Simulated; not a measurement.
The cost of calculations on Si2SbHBrF

Si2SbHBrF (SMILES F[SiH]=[Sb]#[Si]Br) has 6 atoms, and is taken here as neutral and with spin multiplicity 1. A run at the r²SCAN-D4/def2-SVP level (113 basis functions) finished in 1.3 s, on 2 threads of an Intel Xeon 6975P-C (Granite Rapids). Every run below took under ten seconds.

Neighbour distances: Si–Sb 2.41 to 2.59 Å, Si–Br 2.40 Å, Si–F 1.62 Å, Si–H 1.45 Å. Single points, run with an electronic-structure code. Each run used 2 threads of an Intel Xeon 6975P-C (Granite Rapids).

Method     Basis                     Energy (hartree)  HOMO–LUMO gap (eV)  Wall time  Notes
r²SCAN-D4  def2-SVP (113 functions)  −3493.30423       1.59                1.3 s      no search from other starts; core potential
HF         STO-3G (69 functions)     −9465.84998       –                   0.66 s

No cost ratio is given, since the runs differ in settings.

The r²SCAN-D4/def2-SVP run was launched with:
    dft run input.yaml --threads 2 --pin off --max-ram 4350MiB --events-out events.jsonl --progress --plain --runs-dir runs

Times are wall-clock times, each measured once on a shared host, where other jobs can slow it. The times of the program are those of a development build of December 2026. Unless noted, its times include a search for a lower state from other starts. Results belong to these settings; their convergence is not shown here.
